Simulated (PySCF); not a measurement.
# Timings for C4H7FGeN2: BLYP and PBE0

C4H7FGeN2 (SMILES Cc1c[n]([GeH3])nc1F) has 15 atoms, and is taken here as neutral and with spin multiplicity 1. An NMR calculation at the PBE0/pcSseg-1 level (195 basis functions) needed 34 s in PySCF, on 1 thread of an Intel Xeon Platinum 8488C (Sapphire Rapids). Every run below took under a minute.

Neighbour distances include: Ge–N 1.84 Å, C–F 1.33 Å, N–N 1.34 Å, C–N 1.31 to 1.35 Å. NMR calculations, computed with PySCF 2.14.0 (with in-house routines). Settings: pcSseg-1 (195 functions); density fitting. Each one ran with 1 thread of an Intel Xeon Platinum 8488C (Sapphire Rapids).
- BLYP: 39 s; mean C shielding 71.6 ppm, mean H shielding 27.73 ppm, HOMO–LUMO gap 5.12 eV
- PBE0 (also field gradients): 34 s; mean C shielding 79.8 ppm, mean H shielding 27.62 ppm, HOMO–LUMO gap 7.22 eV

No ratio is drawn from the two times, since the runs differ in settings.

Each time is the wall time of a single run on a shared host, where other jobs can slow it. Results belong to these settings; their convergence is not shown here.
